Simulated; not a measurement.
# CdCO3 at 4 levels of theory: results, times and hardware

The system is a crystal of composition CdCO3. A run at the HSE06 level (10 atoms, 4×4×4 k mesh) took 71 s, on 4 threads of an Intel Xeon 6975P-C (Granite Rapids).

Cell: 10 atoms, space group R-3c, edges of 6.138 Å, angles of 47.5°, 11.50 Å³ per atom. Single points with forces, stress and bands on a path, run with an electronic-structure code. Settings: no spin polarisation. Each one ran with 4 threads of an Intel Xeon 6975P-C (Granite Rapids).

| Method | Basis | k mesh | Gap (eV) | Pressure (GPa) | Largest force (eV/Å) | Wall time | Notes |
| --- | --- | --- | --- | --- | --- | --- | --- |
| PBE | PAW (an earlier set), 420 eV | 6×6×6 | 2.88 | 5.3 | 0.402 | 4.2 s |  |
| r²SCAN | PAW (an earlier set), 500 eV | 6×6×6 | 3.46 | 0.0 | 0.001 | 5.7 s | also fields on a grid |
| HSE06 | PAW (an earlier set), 420 eV | 4×4×4 | 4.74 | −0.5 | 0.470 | 71 s |  |
| PBE0 | PAW (an earlier set), 420 eV | 4×4×4 | 5.49 | −0.6 | 0.467 | 82 s |  |

No ratio to PBE is drawn for r²SCAN, HSE06 or PBE0, since the runs differ in settings.

Starting cell: 10 atoms, space group R-3c, edges of 6.145 Å, angles of 47.5°, 11.55 Å³ per atom. Relaxations of cell and atoms, run with an electronic-structure code. Settings: a 6×6×6 k mesh; no spin polarisation. Each run used 4 threads of an Intel Xeon Platinum 8488C (Sapphire Rapids).

| Method | Basis | Relaxed volume (Å³/atom) | Gap (eV) | Wall time | Notes |
| --- | --- | --- | --- | --- | --- |
| PBE | PAW (an earlier set), 420 eV | 12.00 | 2.64 | 26 s | also fields on a grid |
| r²SCAN | PAW (an earlier set), 500 eV | 11.51 | 3.46 | 23 s |  |

No cost ratio is given, since the runs differ in settings.

The HSE06 run was launched with `dft run input.yaml --threads 4 --pin off --max-ram 7372MiB --backend cpu --events-out ev --progress --plain --runs-dir out`.

Each time is the wall time of a single run on a host shared with other jobs, which makes it rough. The times of the program are those of a development build of December 2026. Gaps are read on the k mesh, which can miss the band edges. The results hold for the settings shown, and need not be converged.
